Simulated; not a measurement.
# C2H2ClSi at 10 levels of theory: results, times and hardware

C2H2ClSi has 6 atoms, and is taken here as neutral and with spin multiplicity 2. A run at the CCSD(T)/def2-SVP level (74 basis functions) needed 9.6 s, on 1 thread of an Arm Neoverse V2. Every run below took under a minute.

Neighbour distances include: C–Cl 1.70 Å, Si–C 1.83 to 1.84 Å, C–C 1.34 Å, Si–H 1.51 Å. Single points, computed with an electronic-structure code. Settings: def2-SVP (74 functions); unrestricted. Hardware for each run: 1 thread of an Arm Neoverse V2.

| Method | Energy (hartree) | Correlation energy (hartree) | Wall time | Notes |
| --- | --- | --- | --- | --- |
| PBE | −826.25962 | – | 2.8 s |  |
| r²SCAN | −826.59356 | – | 7.8 s |  |
| HF | −824.91645 | – | 2.4 s |  |
| B3LYP | −826.72269 | – | 3.9 s |  |
| PBE0-D4 | −826.33238 | – | 4.2 s |  |
| ωB97M-V | −826.61641 | – | 17 s |  |
| B2PLYP | −826.32949 | – | 4.2 s | 12 frozen orbitals |
| MP2 | −825.38359 | −0.46714 | 2.1 s | 12 frozen orbitals |
| RPA@PBE | −825.65098 | −0.77055 | 3.9 s | 12 frozen orbitals |
| CCSD(T) | −825.43786 | −0.52141 | 9.6 s | 12 frozen orbitals |

No ratio to PBE is drawn for the higher levels, because of different settings or searches for a lower state. MP2 gives 90 % of the correlation energy of CCSD(T).

The CCSD(T) run was launched with `dft run molecule.yaml --threads 1 --pin off --max-ram 3480MiB --events-out events.jsonl --progress --plain --runs-dir runs`.

Times are wall-clock times, each measured once on a host shared with other jobs, which makes it rough. The times of the program are those of a development build of December 2026. Unless noted, its times include a search for a lower state from other starts. The results hold for the settings shown, and need not be converged.
